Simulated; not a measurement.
# InSbSe4 at 2 levels of theory: results, times and hardware

The system is a crystal of composition InSbSe4. A relaxation of cell and atoms at the r²SCAN+rVV10 level (6 atoms, 6×6×6 k mesh) finished in 2.7 min, on 2 threads of an Arm Neoverse V2.

Starting cell: 6 atoms, space group I222, edges of 6.490 Å, angles of 118.3°, 122.1° and 89.7°, 32.07 Å³ per atom. Relaxation of cell and atoms, computed with an electronic-structure code. Settings: plane waves to 500 eV with PAW; a 6×6×6 k mesh; no spin polarisation. r²SCAN+rVV10 took 2.7 min on 2 threads of an Arm Neoverse V2. Result: relaxed volume 32.27 Å³/atom, gap 1.26 eV.

Starting cell: 6 atoms, space group P1, edges of 6.376, 6.634 and 6.477 Å, angles of 119.5°, 121.4° and 89.3°, 32.03 Å³ per atom. Relaxation of cell and atoms, run with an electronic-structure code. Further output: fields on a grid. Settings: plane waves to 420 eV with PAW; a 4×4×4 k mesh; no spin polarisation. PBEsol took 10 min on 2 threads of an Arm Neoverse V2. Result: relaxed volume 24.15 Å³/atom, no gap.

The r²SCAN+rVV10 run was launched with `dft run input.yaml --threads 2 --pin off --max-ram 2211MiB --backend cpu --events-out ev --progress --plain --runs-dir out`.

Each time is the wall time of a single run on a host shared with other jobs, which makes it rough. The program was a development build of December 2026, and later builds may differ in speed. Gaps are read on the k mesh, which can miss the band edges. Results belong to these settings; their convergence is not shown here.
